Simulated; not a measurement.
# CH3ClF2Si2 at 2 levels of theory: results, times and hardware

CH3ClF2Si2 (SMILES C#[SiH].F[SiH](F)Cl) has 9 atoms, and is taken here as neutral and with spin multiplicity 1. A run at the r²SCAN-D4/def2-SVP level (111 basis functions) finished in 2.1 s, on 2 threads of an Intel Xeon Platinum 8488C (Sapphire Rapids).

Neighbour distances include: Si–Cl 1.96 Å, Si–F 1.60 Å, Si–C 1.70 Å, Si–H 1.44 to 1.46 Å. No bond of normal length joins CH2Si and SiHClF2, which come within 3.10 Å. Single points, computed with an electronic-structure code. Each run used 2 threads of an Intel Xeon Platinum 8488C (Sapphire Rapids).

| Method | Basis | Energy (hartree) | HOMO–LUMO gap (eV) | Wall time | Notes |
| --- | --- | --- | --- | --- | --- |
| r²SCAN-D4 | def2-SVP (111 functions) | −1278.06247 | 3.08 | 2.1 s | no search from other starts |
| HF | STO-3G (45 functions) | −1260.80173 | – | 0.53 s |  |

No ratio is drawn from the two times, since the runs differ in settings.

The r²SCAN-D4/def2-SVP run was launched with `dft run input.yaml --threads 2 --pin off --max-ram 4350MiB --events-out events.jsonl --progress --plain --runs-dir runs`.

Times are wall-clock times, each measured once on a host shared with other jobs, which makes it rough. The program was a development build of December 2026, and later builds may differ in speed. Unless noted, its times include a search for a lower state from other starts. The results hold for the settings shown, and need not be converged.
